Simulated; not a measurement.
Timings for Ga36CN35H: PBE, HSE06 and more

The system is a supercell of composition Ga36CN35H with a charge of −1 per cell. A run at the HSE06 level (73 atoms, 1×1×1 shifted k mesh) finished in 73 s, on one NVIDIA H100 GPU and 4 threads of an AMD EPYC 7R13 (Zen 3), building on an earlier run. Every run below took under five minutes.

Cell: 73 atoms, edges of 9.656, 9.656 and 10.487 Å, angles of 90°, 90° and 120°, 11.60 Å³ per atom. Single points with forces, run with an electronic-structure code. Settings: spin-polarised; total moment held. Each run used one NVIDIA H100 GPU and 4 threads of an AMD EPYC 7R13 (Zen 3).

Method  Basis                         k mesh         Gap (eV)  Largest force (eV/Å)  Net moment (μB)  Wall time  Notes
PBE     PAW (an earlier set), 420 eV  2×2×2 shifted  none      0.175                 1.00             25 s       started from an earlier run; also populations, field gradients and analysis of states
r²SCAN  PAW (an earlier set), 500 eV  2×2×2 shifted  none      0.446                 1.00             12 s
HSE06   PAW (an earlier set), 420 eV  1×1×1 shifted  0.32      0.274                 1.00             73 s       started from an earlier run; also populations, field gradients and analysis of states

No ratio to PBE is drawn for r²SCAN or HSE06, since the runs differ in settings. At one k point in this cell, the results of HSE06 may be off.

Times are wall-clock times, each measured once on a host shared with other jobs, which makes it rough. Other jobs may have used the GPU too. The program was a development build of December 2026, and later builds may differ in speed. With spin, its times can include a search for a lower state. Gaps lie between the cell's highest filled and lowest empty level on the k mesh. The 1×1×1 mesh is coarse, and a denser one would cost more. The results hold for the settings shown, and need not be converged.
